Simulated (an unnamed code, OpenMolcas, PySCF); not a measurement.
# What PBE and CCSD(T) cost for CH6GeSi

CH6GeSi (SMILES [CH2]1[SiH2][GeH2]1) has 9 atoms, and is taken here as neutral and with spin multiplicity 1. A run at the CCSD(T)/cc-pVDZ level (89 basis functions) needed 20 s in the unnamed code, on 1 thread of an Arm Neoverse V2.

Neighbour distances include: Ge–Si 2.30 Å, Ge–C 2.01 Å, Si–C 1.88 Å, Ge–H 1.53 Å. Single points, computed with the unnamed code. Settings: cc-pVDZ (89 functions). Hardware for each run: 1 thread of an Arm Neoverse V2.

| Method | Energy (hartree) | Correlation energy (hartree) | HOMO–LUMO gap (eV) | Wall time | Notes |
| --- | --- | --- | --- | --- | --- |
| PBE | −2407.59383 | – | 4.62 | 7.2 s |  |
| revPBE | −2407.89270 | – | 4.66 | 6.9 s |  |
| r²SCAN | −2408.06132 | – | 5.08 | 15 s |  |
| HF | −2405.57057 | – | 11.84 | 3.6 s |  |
| B3LYP | −2408.19161 | – | 6.01 | 9.3 s |  |
| HSE06 | −2407.68297 | – | 5.68 | 12 s |  |
| PBE0 | −2407.69195 | – | 6.45 | 9.0 s |  |
| B2PLYP | −2407.52759 | – | – | 15 s | 15 frozen orbitals |
| MP2 | −2405.93217 | −0.36160 | – | 4.2 s | 15 frozen orbitals |
| RPA@PBE | −2406.19323 | −0.66084 | – | 13 s | 15 frozen orbitals |
| CCSD(T) | −2405.99520 | −0.42463 | – | 20 s | 15 frozen orbitals |

At the same numerical settings on the same kind of machine, PBE0 took about 1.2 times as long as PBE, MP2 about 0.58 times and RPA@PBE about 1.8 times. A ratio under one can come from fewer iterations or a quieter host. No ratio to PBE is drawn for HSE06, B2PLYP or CCSD(T), because of different settings or possibly different loads on the hosts. MP2 gives 85 % of the correlation energy of CCSD(T).

The geometry is the same as above. Single points, run with OpenMolcas 26.06. Settings: cc-pVDZ (89 functions). Hardware for each run: 1 thread of an Intel Xeon Platinum 8259CL (Cascade Lake).

| Method | Energy (hartree) | Correlation energy (hartree) | HOMO–LUMO gap (eV) | Dipole (D) | Notes |
| --- | --- | --- | --- | --- | --- |
| PBE | −2407.59383 | – | 4.62 | 0.47 | also forces |
| r²SCAN | −2408.06123 | – | 5.08 | 0.45 | also forces |
| HF | −2405.57057 | – | 11.84 | 0.28 | also forces |
| PBE0 | −2407.69195 | – | 6.44 | 0.40 | also forces |
| B2PLYP | −2407.52759 | – | – | – | 15 frozen orbitals |
| MP2 | −2405.93217 | −0.36160 | – | – | 15 frozen orbitals |
| CCSD(T) | −2405.99520 | −0.42463 | – | – | 15 frozen orbitals |

MP2 gives 85 % of the correlation energy of CCSD(T).

The geometry is the same as above. Single points with forces, computed with PySCF 2.14.0. Hardware for each run: 1 thread of an Intel Xeon at 2.7 GHz.

| Method | Basis | Energy (hartree) | Correlation energy (hartree) | HOMO–LUMO gap (eV) | Dipole (D) | Notes |
| --- | --- | --- | --- | --- | --- | --- |
| BLYP | STO-3G (38 functions) | −2380.23178 | – | 5.44 | 0.62 |  |
| HF | def2-SVP (94 functions) | −2405.22111 | – | 12.08 | 0.22 |  |
| PBE0 | def2-SVP (94 functions) | −2407.34496 | – | 6.57 | 0.33 |  |
| MP2 | 6-31G (61 functions) | −2405.53435 | −0.35677 | – | – | 15 frozen orbitals |

The CCSD(T)/cc-pVDZ (unnamed code) run was launched with `dft run in.yaml --threads 1 --pin off --max-ram 3480MiB --events-out events.jsonl --progress --plain --runs-dir runs`.

Each time is the wall time of a single run on a shared host, where other jobs can slow it. The times of the unnamed code are those of a development build of December 2026. Unless noted, its times include a search for a lower state from other starts. The results hold for the settings shown, and need not be converged.
